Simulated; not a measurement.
# C4H6BN: results and run times by method

C4H6BN (SMILES BC1CC1C#N) has 12 atoms, and is taken here as neutral and with spin multiplicity 1. A run at the CCSD(T)/def2-SVP level (114 basis functions) took 33 s, on 2 threads of an Intel Xeon at 2.5 GHz (Skylake/Cascade Lake). Every run below took under a minute.

Neighbour distances include: C–N 1.17 Å, C–C 1.44 to 1.55 Å, B–C 1.54 Å, C–H 1.10 Å. Single points, computed with an electronic-structure code. Each run used 2 threads of an Intel Xeon at 2.5 GHz (Skylake/Cascade Lake).
- MP2 (def2-TZVPP, 270 functions; 6 frozen orbitals): 30 s; energy −235.05767 hartree, correlation energy −0.93482 hartree
- CCSD(T) (def2-SVP, 114 functions; 6 frozen orbitals): 33 s; energy −234.71230 hartree, correlation energy −0.84896 hartree

No ratio is drawn from the two times, since the runs differ in settings.

Another geometry was used too. Neighbour distances include: C–N 1.15 Å, C–C 1.42 to 1.54 Å, B–C 1.54 Å, C–H 1.08 to 1.09 Å. Single point, run with an electronic-structure code. Settings: def2-SVP (114 functions); no search from other starts. r²SCAN-D4 took 5.4 s on 2 threads of an Intel Xeon at 2.5 GHz (Skylake/Cascade Lake). Result: energy −235.24444 hartree, HOMO–LUMO gap 5.11 eV.

The CCSD(T)/def2-SVP run was launched with `dft run input.yaml --threads 2 --pin off --max-ram 5220MiB --events-out events.jsonl --progress --plain --runs-dir runs`.

Times are wall-clock times, each measured once on a host shared with other jobs, which makes it rough. The program was a development build of December 2026, and later builds may differ in speed. Unless noted, its times include a search for a lower state from other starts. The results hold for the settings shown, and need not be converged.
